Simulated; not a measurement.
# CCaGaO at 2 levels of theory: results, times and hardware

CCaGaO (SMILES [C]1[Ca-]2[O][Ga]12) has 4 atoms, and is taken here with a charge of −1 and with spin multiplicity 3, which need not be its ground state. A run at the CCSD(T)/def2-SVPD level (108 basis functions) finished in 72 s, on 2 threads of an Arm Neoverse V1.

Neighbour distances include: Ca–Ga 3.07 Å, Ga–O 1.83 Å, Ga–C 2.14 Å, Ca–O 2.07 Å. Single points, computed with an electronic-structure code. Settings: unrestricted. Hardware for each run: 2 threads of an Arm Neoverse V1.
- MP2 (def2-TZVPPD, 167 functions; 16 frozen orbitals): 59 s; energy −2713.51409 hartree, correlation energy −0.76138 hartree
- CCSD(T) (def2-SVPD, 108 functions; 16 frozen orbitals): 72 s; energy −2712.95228 hartree, correlation energy −0.66112 hartree

No ratio is drawn from the two times, since the runs differ in settings. ⟨S²⟩ of the unrestricted determinant reaches 3.03, against 2.00 for a pure spin state.

The CCSD(T)/def2-SVPD run was launched with `dft run input.yaml --threads 2 --pin off --max-ram 4350MiB --events-out events.jsonl --progress --plain --runs-dir runs`.

Times are wall-clock times, each measured once on a shared host, where other jobs can slow it. The times of the program are those of a development build of December 2026. Unless noted, its times include a search for a lower state from other starts. The results hold for the settings shown, and need not be converged.
